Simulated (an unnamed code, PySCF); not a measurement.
# How long does M06-2X take for C3H4F2O2?

C3H4F2O2 (SMILES O=COCC(F)F) has 11 atoms, and is taken here as neutral and with spin multiplicity 1. A run at the M06-2X/def2-TZVP level (241 basis functions) needed 31 s in PySCF, on 1 thread of an Arm Neoverse V2.

Neighbour distances: C–F 1.35 Å, C–O 1.19 to 1.42 Å, C–C 1.53 Å, C–H 1.09 to 1.10 Å. Single points, run with the unnamed code. Hardware for each run: 2 threads of an Arm Neoverse V1.

| Method | Basis | Energy (hartree) | Notes |
| --- | --- | --- | --- |
| r²SCAN-D4 | def2-SVP (118 functions) | −466.27640 | no search from other starts |
| HF | STO-3G (39 functions) | −458.27824 |  |

Neighbour distances: C–F 1.35 Å, C–O 1.19 to 1.42 Å, C–C 1.53 Å, C–H 1.09 to 1.10 Å. Single point with fields on a grid, computed with PySCF 2.14.0 (with in-house routines). Settings: def2-TZVP (241 functions); density fitting. M06-2X took 31 s on 1 thread of an Arm Neoverse V2. Result: energy −466.88445 hartree, HOMO–LUMO gap 11.19 eV, dipole 1.90 D.

The r²SCAN-D4/def2-SVP run was launched with `dft run input.yaml --threads 2 --pin off --max-ram 4350MiB --events-out events.jsonl --progress --plain --runs-dir runs`.

Times are wall-clock times, each measured once on a host shared with other jobs, which makes it rough. The results hold for the settings shown, and need not be converged.
